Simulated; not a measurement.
# FeHO2 at 2 levels of theory: results, times and hardware

The system is a crystal of composition FeHO2. A run at the r²SCAN+U level (8 atoms, 4×4×3 k mesh) took 5.7 min, on 2 threads of an Intel Xeon at 2.5 GHz (Skylake/Cascade Lake).

Cell: 8 atoms, space group Cmc2_1, edges of 6.437, 6.437 and 3.870 Å, angles of 90°, 90° and 152.3°, 9.31 Å³ per atom. Single points with forces and stress, computed with an electronic-structure code. Settings: spin-polarised.

| Method | Basis | k mesh | Gap (eV) | Pressure (GPa) | Largest force (eV/Å) | Net moment (μB) | Wall time | Hardware | Notes |
| --- | --- | --- | --- | --- | --- | --- | --- | --- | --- |
| LDA+U | PAW, 420 eV | 5×5×4 | none | −12.7 | 0.968 | 0.00 | 18 s | 2 threads, Intel Xeon at 2.7 GHz | U = 5.3 eV on Fe |
| r²SCAN+U | PAW, 500 eV | 4×4×3 | none | −21.1 | – | 2.00 | 5.7 min | 2 threads, Intel Xeon at 2.5 GHz (Skylake/Cascade Lake) | U = 3.1 eV on Fe; total moment held |

No cost ratio is given, since the runs differ in hardware and settings. The forces show that the atoms are well away from equilibrium.

The r²SCAN+U run was launched with `dft run input.yaml --threads 2 --pin off --max-ram 5120MiB --backend cpu --events-out ev --progress --plain --runs-dir out`.

Times are wall-clock times, each measured once on a host shared with other jobs, which makes it rough. The program was a development build of December 2026, and later builds may differ in speed. The 4×4×3 mesh is coarse, and a denser one would cost more. Results belong to these settings; their convergence is not shown here.
